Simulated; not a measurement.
# MgSi64 at 2 levels of theory: results, times and hardware

The system is a supercell of composition MgSi64 with a charge of −1 per cell. A run at the HSE06 level (65 atoms, 1×1×1 shifted k mesh) took 46 s, on one NVIDIA GB300 GPU and 8 threads of an Arm Neoverse V2.

Cell: 65 atoms, edges of 10.866 Å, angles of 90°, 19.74 Å³ per atom. Single points with forces, populations and analysis of states, run with an electronic-structure code. Settings: a 1×1×1 shifted k mesh; spin-polarised; symmetry off. Each one ran with one NVIDIA GB300 GPU and 8 threads of an Arm Neoverse V2.
- r²SCAN (plane waves to 500 eV with PAW): 8.8 s; gap 0.07 eV, largest force 0.108 eV/Å, net moment 0.98 μB
- HSE06 (plane waves to 420 eV with PAW): 46 s; largest force 0.105 eV/Å

No cost ratio is given, since the runs differ in settings. At one k point in this cell, the results of HSE06 may be off.

The HSE06 run was launched with `dft run in.yaml --threads 8 --pin off --max-ram 118750MiB --runs-dir r --events-out ev --progress --plain --backend cuda --devices 0,`.

Each time is the wall time of a single run on a shared host, where other jobs can slow it. Other jobs may have used the GPU too. The program was a development build of December 2026, and later builds may differ in speed. With spin, its times can include a search for a lower state. Gaps lie between the cell's highest filled and lowest empty level on the k mesh. Results belong to these settings; their convergence is not shown here.
